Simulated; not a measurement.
# GaAlBH3: results and run times by method

GaAlBH3 has 6 atoms, and is taken here as neutral and with spin multiplicity 1. A run at the CCSD(T)/def2-TZVPP level (163 basis functions) needed 36 s, on 2 threads of an Intel Xeon at 2.5 GHz (Skylake/Cascade Lake).

Neighbour distances: Ga–B 2.18 Å, Al–B 1.98 Å, Al–H 1.60 Å, B–H 1.22 Å. Single points, computed with an electronic-structure code. Hardware for each run: 2 threads of an Intel Xeon at 2.5 GHz (Skylake/Cascade Lake).

| Method | Basis | Energy (hartree) | Correlation energy (hartree) | HOMO–LUMO gap (eV) | Dipole (D) | Wall time | Notes |
| --- | --- | --- | --- | --- | --- | --- | --- |
| PBE0 | def2-TZVPD (161 functions) | −2193.47808 | – | 2.98 | 1.98 | 6.9 s | also forces |
| CCSD(T) | def2-TZVPP (163 functions) | −2191.97865 | −0.45140 | – | – | 36 s | 15 frozen orbitals |

No cost ratio is given, since the runs differ in settings.

The CCSD(T)/def2-TZVPP run was launched with `dft run input.yaml --threads 2 --pin off --max-ram 4350MiB --events-out events.jsonl --progress --plain --runs-dir runs`.

Each time is the wall time of a single run on a host shared with other jobs, which makes it rough. The program was a development build of December 2026, and later builds may differ in speed. Unless noted, its times include a search for a lower state from other starts. The results hold for the settings shown, and need not be converged.
